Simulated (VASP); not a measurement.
# Timings for K2ReBr5: PBE and r²SCAN

The system is a supercell of composition K2ReBr5. A run at the r²SCAN level (8 atoms, 3×3×3 shifted k mesh) finished in 11 min in VASP, with 1 MPI rank on an AMD EPYC (Zen 5).

Cell: 8 atoms, edges of 7.442, 7.411 and 7.453 Å, angles of 60°, 60.2° and 60.2°, 36.43 Å³ per atom. Single points with forces and stress, run with VASP 6.6.1. Settings: a 3×3×3 shifted k mesh.

| Method | Basis | Gap (eV) | Pressure (GPa) | Largest force (eV/Å) | Net moment (μB) | Wall time | Hardware | Notes |
| --- | --- | --- | --- | --- | --- | --- | --- | --- |
| PBE | PAW (Br, K_sv, Re), 520 eV | none | 4.1 | 6.313 | 2.00 | 16 min | 1 MPI rank, Intel Xeon Platinum 8259CL (Cascade Lake) | spin-polarised; symmetry off; also populations |
| r²SCAN | PAW (Br, K_sv, Re), 580 eV | none | 3.1 | 5.797 | – | 11 min | 1 MPI rank, AMD EPYC (Zen 5) | no spin polarisation |

No cost ratio is given, since the runs differ in hardware and settings. The forces show that the atoms are well away from equilibrium. The time of r²SCAN includes a first step with PBE, which took 3.4 min.

Each step of the r²SCAN run was launched with `mpirun -np 1 vasp_std > vasp.out`.

Each time is the wall time of a single run on a host shared with other jobs, which makes it rough. The results hold for the settings shown, and need not be converged.
